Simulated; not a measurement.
# How long does HSE06 take for MgAl15N15?

The system is a supercell of composition MgAl15N15 with a charge of +2 per cell. A run at the HSE06 level (31 atoms, 1×1×1 shifted k mesh) needed 14 s, on 8 threads of an Arm Neoverse V1. Every run below took under a minute.

Cell: 31 atoms, edges of 6.260, 6.260 and 10.035 Å, angles of 90°, 90° and 120°, 10.98 Å³ per atom. Single points with forces, computed with an electronic-structure code. Settings: no spin polarisation. Each one ran with 8 threads of an Arm Neoverse V1.

| Method | Basis | k mesh | Gap (eV) | Largest force (eV/Å) | Wall time |
| --- | --- | --- | --- | --- | --- |
| LDA | PAW (an earlier set), 420 eV | 1×1×1 shifted | 2.08 | 0.258 | 1.9 s |
| PBE | PAW (an earlier set), 420 eV | 2×2×2 shifted | 1.34 | 0.334 | 5.0 s |
| r²SCAN | PAW (an earlier set), 500 eV | 1×1×1 shifted | 2.42 | 0.195 | 4.6 s |
| HSE06 | PAW (an earlier set), 420 eV | 1×1×1 shifted | 3.14 | 0.274 | 14 s |

At the same numerical settings on the same kind of machine, HSE06 took about 7.4 times as long as LDA. No ratio to LDA is drawn for r²SCAN, since the runs differ in settings. The gap is 1.06 eV wider with HSE06 than with LDA.

The HSE06 run was launched with `dft run input.yaml --threads 8 --pin off --max-ram 18841MiB --backend cpu --events-out ev --progress --plain --runs-dir out`.

Each time is the wall time of a single run on a shared host, where other jobs can slow it. The times of the program are those of a development build of December 2026. Gaps lie between the cell's highest filled and lowest empty level on the k mesh. The 1×1×1 mesh is coarse, and a denser one would cost more. Results belong to these settings; their convergence is not shown here.
